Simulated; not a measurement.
# Os2O6 at 8 levels of theory: results, times and hardware

Os2O6 has 8 atoms, and is taken here as neutral and with spin multiplicity 1. A run at the CCSD(T)/def2-SVP level (148 basis functions) finished in 2.1 min, on 4 threads of an Arm Neoverse V2, building on an earlier run.

Neighbour distances: Os–Os 2.40 Å, Os–O 1.67 to 1.87 Å, O–O 1.32 to 1.50 Å. Single points, run with an electronic-structure code. Settings: no search from other starts; core potential; started from an earlier run. Each run used 4 threads of an Arm Neoverse V2.

| Method | Basis | Energy (hartree) | Correlation energy (hartree) | HOMO–LUMO gap (eV) | Dipole (D) | Wall time | Notes |
| --- | --- | --- | --- | --- | --- | --- | --- |
| PBE-D4 | def2-TZVP (266 functions) | −632.56690 | – | 1.02 | 1.96 | 4.3 s | also forces |
| revPBE-D4 | def2-TZVP (266 functions) | −632.95272 | – | 1.06 | – | 3.7 s |  |
| r²SCAN-D4 | def2-TZVP (266 functions) | −632.74736 | – | 1.39 | – | 8.0 s |  |
| B3LYP-D4 | def2-TZVP (266 functions) | −632.88441 | – | 2.80 | – | 6.5 s |  |
| PBE0-D4 | def2-TZVP (266 functions) | −632.31977 | – | 3.27 | – | 6.0 s |  |
| r²SCANh-D4 | def2-TZVP (266 functions) | −632.62369 | – | 2.23 | – | 9.5 s |  |
| MP2 | def2-TZVP (266 functions) | −631.27045 | −2.51788 | – | – | 12 s | 6 frozen orbitals |
| CCSD(T) | def2-SVP (148 functions) | −630.18720 | −2.06848 | – | – | 2.1 min | 6 frozen orbitals |

No ratio to PBE-D4/def2-TZVP is drawn for the higher levels, since the runs differ in settings.

The CCSD(T)/def2-SVP run was launched with `dft run in.yaml --threads 4 --pin off --events-out ev --progress --plain --max-ram 4787MiB`.

Each time is the wall time of a single run on a shared host, where other jobs can slow it. The program was a development build of December 2026, and later builds may differ in speed. The results hold for the settings shown, and need not be converged.
